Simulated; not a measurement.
The cost of calculations on CH2BBrZn

CH2BBrZn has 6 atoms, and is taken here as neutral and with spin multiplicity 1. A run at the r²SCAN-D4/def2-SVP level (101 basis functions) needed 1.5 s, on 1 thread of an Intel Xeon 6975P-C (Granite Rapids).

Neighbour distances include: B–Br 1.84 Å, Zn–C 2.00 Å, Zn–B 2.44 Å, B–C 1.36 Å. Single points, run with an electronic-structure code. Each run used 1 thread of an Intel Xeon 6975P-C (Granite Rapids).

Method     Basis                     Energy (hartree)  Wall time  Notes
r²SCAN-D4  def2-SVP (101 functions)  −4416.99735       1.5 s      no search from other starts
HF         STO-3G (48 functions)     −4364.75682       2.7 s

No cost ratio is given, since the runs differ in settings.

The r²SCAN-D4/def2-SVP run was launched with:
    dft run input.yaml --threads 1 --pin off --max-ram 2610MiB --events-out events.jsonl --progress --plain --runs-dir runs

Times are wall-clock times, each measured once on a shared host, where other jobs can slow it. The program was a development build of December 2026, and later builds may differ in speed. Unless noted, its times include a search for a lower state from other starts. The results hold for the settings shown, and need not be converged.
